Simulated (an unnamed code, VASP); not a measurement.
# Na: LDA and r²SCAN

The system is a periodic cell of composition Na. A run at the r²SCAN level (32 atoms, 3×3×3 k mesh) needed 33 s in the unnamed code, on 8 threads of an Intel Xeon at 2.1 GHz (Emerald Rapids).

Cell: 32 atoms, space group Im-3m, edges of 11.457 Å, angles of 60°, 33.23 Å³ per atom. Single point, run with VASP 6.6.1. Settings: plane waves to 500 eV with PAW (Na_pv); a 3×3×3 k mesh; no spin polarisation; LDA. Result: no gap, pressure 0.0 GPa.

Another cell: 32 atoms, space group Im-3m, edges of 11.945 Å, angles of 60°, 37.66 Å³ per atom. Single point with forces and stress, computed with the unnamed code. Settings: plane waves to 500 eV with PAW; a 3×3×3 k mesh; no spin polarisation. r²SCAN took 33 s on 8 threads of an Intel Xeon at 2.1 GHz (Emerald Rapids). Result: no gap, pressure 0.0 GPa.

The r²SCAN run was launched with `dft run input.yaml --threads 8 --pin off --max-ram 20480MiB --backend cpu --events-out ev --progress --plain --runs-dir out`.

Times are wall-clock times, each measured once on a host shared with other jobs, which makes it rough. The unnamed code was a development build of December 2026, and later builds may differ in speed. The results hold for the settings shown, and need not be converged.
